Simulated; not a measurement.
The cost of calculations on C3H4F2O2

C3H4F2O2 (SMILES FC1OCOC1F) has 11 atoms, and is taken here as neutral and with spin multiplicity 1. A run at the r²SCAN-D4/def2-SVP level (118 basis functions) needed 2.4 s, on 2 threads of an Arm Neoverse V1. Every run below took under ten seconds.

Neighbour distances: C–F 1.38 Å, C–O 1.37 to 1.41 Å, C–C 1.54 Å, C–H 1.09 to 1.10 Å. Single points, computed with an electronic-structure code. Hardware for each run: 2 threads of an Arm Neoverse V1.

Method     Basis                     Energy (hartree)  Wall time  Notes
r²SCAN-D4  def2-SVP (118 functions)  −466.26296        2.4 s      no search from other starts
HF         STO-3G (39 functions)     −458.31823        0.22 s

No ratio is drawn from the two times, since the runs differ in settings.

The r²SCAN-D4/def2-SVP run was launched with:
    dft run input.yaml --threads 2 --pin off --max-ram 4350MiB --events-out events.jsonl --progress --plain --runs-dir runs

Each time is the wall time of a single run on a host shared with other jobs, which makes it rough. The times of the program are those of a development build of December 2026. Unless noted, its times include a search for a lower state from other starts. The results hold for the settings shown, and need not be converged.
